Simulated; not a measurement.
# What PBE and HSE06 cost for Si26C26P

The system is a supercell of composition Si26C26P with a charge of −1 per cell. A run at the HSE06 level (53 atoms, 1×1×1 shifted k mesh) took 1.8 min, on 8 threads of an Arm Neoverse V1, building on an earlier run.

Cell: 53 atoms, edges of 9.291 Å, angles of 60°, 10.70 Å³ per atom. Single points with forces, computed with an electronic-structure code. Settings: spin-polarised; total moment held. Hardware for each run: 8 threads of an Arm Neoverse V1.
- PBE (plane waves to 420 eV with PAW (an earlier set); 2×2×2 shifted mesh; started from an earlier run; also populations, field gradients and analysis of states): 17 s; gap 0.11 eV, largest force 0.015 eV/Å, net moment 2.00 μB
- r²SCAN (plane waves to 500 eV with PAW (an earlier set); 2×2×2 shifted mesh): 56 s; gap 0.28 eV, largest force 0.522 eV/Å, net moment 2.00 μB
- HSE06 (plane waves to 420 eV with PAW (an earlier set); 1×1×1 shifted mesh; started from an earlier run; also populations, field gradients and analysis of states): 1.8 min; largest force 1.147 eV/Å

No ratio to PBE is drawn for r²SCAN or HSE06, since the runs differ in settings. At one k point in this cell, the results of HSE06 may be off.

The HSE06 run was launched with `dft run input.yaml --threads 8 --pin off --max-ram 18841MiB --backend cpu --events-out ev --progress --plain --runs-dir out`.

Times are wall-clock times, each measured once on a shared host, where other jobs can slow it. The times of the program are those of a development build of December 2026. With spin, its times can include a search for a lower state. Gaps lie between the cell's highest filled and lowest empty level on the k mesh. The 1×1×1 mesh is coarse, and a denser one would cost more. Results belong to these settings; their convergence is not shown here.
